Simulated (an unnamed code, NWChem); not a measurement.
# The cost of calculations on CH8GeS

CH8GeS has 11 atoms, and is taken here as neutral and with spin multiplicity 1. A geometry optimisation at the PBE0-D4/def2-mTZVP level (101 basis functions) needed 25 s in the unnamed code, on 2 threads of an Arm Neoverse V2.

Neighbour distances at the start: Ge–S 2.24 Å, Ge–H 1.53 to 1.54 Å, S–H 1.35 Å, C–H 1.09 to 1.10 Å. No bond of normal length joins GeH4S and CH4, which come within 2.31 Å. Geometry optimisation, run with the unnamed code. Settings: def2-mTZVP (101 functions). PBE0-D4 took 25 s on 2 threads of an Arm Neoverse V2. Result: energy −2517.67730 hartree, dipole 1.54 D.

Another geometry was used too. Neighbour distances: Ge–S 2.22 Å, Ge–H 1.53 to 1.54 Å, S–H 1.34 Å, C–H 1.09 Å. No bond of normal length joins GeH4S and CH4, which come within 2.68 Å. Single point, computed with NWChem 7.3.0. Settings: def2-SVP, PBE-D2. Result: energy −2517.13998 hartree.

The PBE0-D4/def2-mTZVP run was launched with `dft run input.yaml --threads 2 --pin off --max-ram 3072MiB --backend cpu --events-out ev --progress --plain --runs-dir out`.

Times are wall-clock times, each measured once on a host shared with other jobs, which makes it rough. The times of the unnamed code are those of a development build of December 2026. Unless noted, its times include a search for a lower state from other starts. Results belong to these settings; their convergence is not shown here.
